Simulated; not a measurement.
# Sn5GeN2: results and run times by method

The system is a crystal of composition Sn5GeN2. A run at the r²SCAN level (8 atoms, 6×6×4 k mesh) needed 55 s, on 1 thread of an Arm Neoverse V2. Every run below took under five minutes.

Cell: 8 atoms, space group Cmmm, edges of 5.123, 5.123 and 7.504 Å, angles of 90°, 90° and 94°, 24.56 Å³ per atom. Single points with forces and stress, computed with an electronic-structure code. Settings: a 6×6×4 k mesh; no spin polarisation. Each run used 1 thread of an Arm Neoverse V2.
- PBE (plane waves to 420 eV with PAW; also bands on a path, DOS, Bader charges, populations and fields on a grid): 2.9 min; no gap, pressure 0.0 GPa, largest force 0.001 eV/Å
- r²SCAN (plane waves to 500 eV with PAW): 55 s; no gap, pressure −1.6 GPa, largest force 1.373 eV/Å

No ratio is drawn from the two times, since the runs differ in settings.

The r²SCAN run was launched with `dft run input.yaml --threads 1 --pin off --max-ram 2560MiB --backend cpu --events-out ev --progress --plain --runs-dir out`.

Times are wall-clock times, each measured once on a host shared with other jobs, which makes it rough. The times of the program are those of a development build of December 2026. The results hold for the settings shown, and need not be converged.
